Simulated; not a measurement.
# What PBE and B3LYP cost for CH4OS2

CH4OS2 (SMILES CSSO) has 8 atoms, and is taken here as neutral and with spin multiplicity 1. A geometry optimisation at the B3LYP-D4/6-31G* level (76 basis functions) needed 14 s, on 1 thread of an Intel Xeon 6975P-C (Granite Rapids). Every run below took under a minute.

Neighbour distances at the start include: S–S 2.01 Å, S–O 1.66 Å, C–S 1.83 Å, O–H 0.96 Å. Geometry optimisations, computed with an electronic-structure code.

| Method | Basis | Energy (hartree) | Dipole (D) | Wall time | Hardware |
| --- | --- | --- | --- | --- | --- |
| BLYP | def2-SVP (84 functions) | −911.71432 | 2.86 | 19 s | 1 thread, Arm Neoverse V1 |
| PBE-D4 | STO-3G (32 functions) | −901.25492 | 1.87 | 16 s | 1 thread, Arm Neoverse V1 |
| B3LYP-D4 | 6-31G* (76 functions) | −912.09915 | 3.26 | 14 s | 1 thread, Intel Xeon 6975P-C (Granite Rapids) |

No ratio to PBE-D4/STO-3G is drawn for B3LYP-D4/6-31G*, since the runs differ in hardware and settings.

The B3LYP-D4/6-31G* run was launched with `dft run input.yaml --threads 1 --pin off --max-ram 2048MiB --backend cpu --events-out ev --progress --plain --runs-dir out`.

Each time is the wall time of a single run on a host shared with other jobs, which makes it rough. The program was a development build of December 2026, and later builds may differ in speed. Unless noted, its times include a search for a lower state from other starts. The results hold for the settings shown, and need not be converged.
